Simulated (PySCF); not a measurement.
# Timings for TiNH3Cl4: PBE, CCSD(T) and more

TiNH3Cl4 has 9 atoms, and is taken here as neutral and with spin multiplicity 1. A run at the CCSD(T)/def2-SVP level (132 basis functions) needed 2.0 min in PySCF, on 2 threads of an AMD EPYC 9R45 (Zen 5). Every run below took under five minutes.

Neighbour distances include: Ti–Cl 2.16 to 3.07 Å, Ti–N 1.95 Å, Ti–H 2.39 Å, Cl–H 1.46 Å. The geometry comes from a search for a transition state. Single points, run with PySCF 2.14.0. Settings: density fitting. Each run used 2 threads of an AMD EPYC 9R45 (Zen 5).

| Method | Basis | Energy (hartree) | Correlation energy (hartree) | HOMO–LUMO gap (eV) | Dipole (D) | Wall time | Notes |
| --- | --- | --- | --- | --- | --- | --- | --- |
| PBE-D4 | def2-TZVPP (305 functions) | −2746.14516 | – | 2.43 | 3.58 | 28 s |  |
| SVWN5 | def2-TZVPP (305 functions) | −2738.77872 | – | 2.37 | 3.61 | 23 s |  |
| r²SCAN-D4 | def2-TZVPP (305 functions) | −2746.99481 | – | 2.76 | 3.72 | 42 s |  |
| B3LYP-D4 | def2-TZVPP (305 functions) | −2747.24866 | – | 4.15 | 3.68 | 20 s |  |
| PBE0-D4 | def2-TZVPP (305 functions) | −2746.28767 | – | 4.67 | 3.73 | 20 s |  |
| ωB97M-V | def2-TZVPP (305 functions) | −2746.96439 | – | 9.06 | 3.73 | 98 s |  |
| B2PLYP | def2-TZVPP (305 functions) | −2746.42804 | – | – | – | 21 s | 26 frozen orbitals |
| MP2 | def2-TZVPP (305 functions) | −2744.33056 | −1.45034 | – | – | 7.5 s | 26 frozen orbitals |
| CCSD(T) | def2-SVP (132 functions) | −2743.19571 | −1.14507 | – | – | 2.0 min | 26 frozen orbitals |

On like hardware and at like settings, ωB97M-V/def2-TZVPP took about 3.5 times as long as PBE-D4/def2-TZVPP, B2PLYP/def2-TZVPP about 0.75 times and MP2/def2-TZVPP about 0.27 times. A ratio under one can come from fewer iterations or a quieter host. No ratio to PBE-D4/def2-TZVPP is drawn for CCSD(T)/def2-SVP, since the runs differ in settings.

The CCSD(T)/def2-SVP run was launched with `python input.py`.

Each time is the wall time of a single run on a host shared with other jobs, which makes it rough. Results belong to these settings; their convergence is not shown here.
